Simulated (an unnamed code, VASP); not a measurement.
# How long does HSE06 take for Ca5Mg11O16?

The system is a periodic cell of composition Ca5Mg11O16. A run at the HSE06 level (64 atoms, 1×1×1 k mesh) took 19 min in VASP, with 4 MPI ranks on an AMD EPYC 7R13 (Zen 3).

Cell: 64 atoms, space group P1, edges of 8.845 Å, angles of 90°, 10.81 Å³ per atom. Single points with forces and stress, computed with VASP 6.6.1. Settings: plane waves to 520 eV with PAW (Ca_sv, Mg, O); no spin polarisation.
- PBEsol (1×1×1 shifted mesh; symmetry off): 23 min with 1 MPI rank on an Intel Xeon Platinum 8375C (Ice Lake); gap 4.92 eV, pressure 0.1 GPa, largest force 0.062 eV/Å
- HSE06 (1×1×1 mesh; PRECFOCK = Fast): 19 min with 4 MPI ranks on an AMD EPYC 7R13 (Zen 3); gap 5.64 eV, pressure 0.6 GPa, largest force 0.187 eV/Å

No cost ratio is given, since the runs differ in hardware and settings. The time of HSE06 includes a first step with PBE, which took 2.4 min.

The cell is the same as above. Single point with forces, populations and analysis of states, computed with the unnamed code. Settings: plane waves to 420 eV with PAW; a 1×1×1 k mesh; no spin polarisation. HSE06 result: gap 5.68 eV, largest force 0.146 eV/Å.

Each step of the HSE06 (VASP) run was launched with `mpirun -np 4 vasp_gam > vasp.out`.

Each time is the wall time of a single run on a host shared with other jobs, which makes it rough. Gaps are read on the k mesh, which can miss the band edges. The 1×1×1 mesh is coarse, and a denser one would cost more. The results hold for the settings shown, and need not be converged.
